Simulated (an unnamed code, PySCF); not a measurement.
# C4H5ClF2O: results and run times by method

C4H5ClF2O (SMILES FC(F)(Cl)C1CCO1) has 13 atoms, and is taken here as neutral and with spin multiplicity 1.

Neighbour distances include: C–Cl 1.78 Å, C–F 1.34 to 1.35 Å, C–O 1.42 to 1.44 Å, C–C 1.53 Å. Single points, computed with the unnamed code. Each run used 4 threads of an Arm Neoverse V2.

| Method | Basis | Energy (hartree) | Wall time | Notes |
| --- | --- | --- | --- | --- |
| r²SCAN-D4 | def2-SVP (141 functions) | −889.79720 | 1.8 s | no search from other starts |
| HF | STO-3G (49 functions) | −877.02652 | 0.18 s |  |

No ratio is drawn from the two times, since the runs differ in settings.

Neighbour distances include: C–Cl 1.78 Å, C–F 1.34 to 1.35 Å, C–O 1.42 to 1.44 Å, C–C 1.53 Å. NMR calculation with field gradients and fields on a grid, run with PySCF 2.14.0 (with in-house routines). Settings: pcSseg-1 (168 functions); density fitting; PBE0. Result: mean C shielding 105.0 ppm, mean H shielding 27.67 ppm, HOMO–LUMO gap 8.51 eV.

The r²SCAN-D4/def2-SVP run was launched with `dft run input.yaml --threads 4 --pin off --max-ram 7830MiB --events-out events.jsonl --progress --plain --runs-dir runs`.

Times are wall-clock times, each measured once on a host shared with other jobs, which makes it rough. The times of the unnamed code are those of a development build of December 2026. Unless noted, its times include a search for a lower state from other starts. The results hold for the settings shown, and need not be converged.
